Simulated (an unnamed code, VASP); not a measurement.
# How long does r²SCAN take for ZnSnN2?

The system is a crystal of composition ZnSnN2. A run at the r²SCAN level (8 atoms, 8×8×4 k mesh) finished in 11 s in the unnamed code, on 2 threads of an AMD EPYC 7R13 (Zen 3).

Cell: 8 atoms, space group P4/nmm, edges of 3.155, 3.155 and 9.115 Å, angles of 90°, 11.34 Å³ per atom. Single points with forces, stress and bands on a path, run with the unnamed code. Settings: an 8×8×4 k mesh; no spin polarisation. Each run used 2 threads of an AMD EPYC 7R13 (Zen 3).

| Method | Basis | Gap (eV) | Pressure (GPa) | Largest force (eV/Å) | Wall time | Notes |
| --- | --- | --- | --- | --- | --- | --- |
| PBE | PAW, 420 eV | none | 6.4 | 0.125 | 8.0 s |  |
| r²SCAN | PAW, 500 eV | none | 0.0 | 0.002 | 11 s | also fields on a grid |

No cost ratio is given, since the runs differ in settings.

Starting cell: 8 atoms, space group P4/nmm, edges of 3.150, 3.150 and 9.122 Å, angles of 90°, 11.31 Å³ per atom. Relaxation of cell and atoms, computed with VASP 6.6.1. Settings: plane waves to 660 eV with PAW (N, Sn_d, Zn); an 8×8×4 k mesh; no spin polarisation; r²SCAN+rVV10. Result: relaxed volume 11.31 Å³/atom, no gap.

The r²SCAN run was launched with `dft run input.yaml --threads 2 --pin off --max-ram 20275MiB --backend cpu --events-out ev --progress --plain --runs-dir out`.

Each time is the wall time of a single run on a host shared with other jobs, which makes it rough. The times of the unnamed code are those of a development build of December 2026. The results hold for the settings shown, and need not be converged.
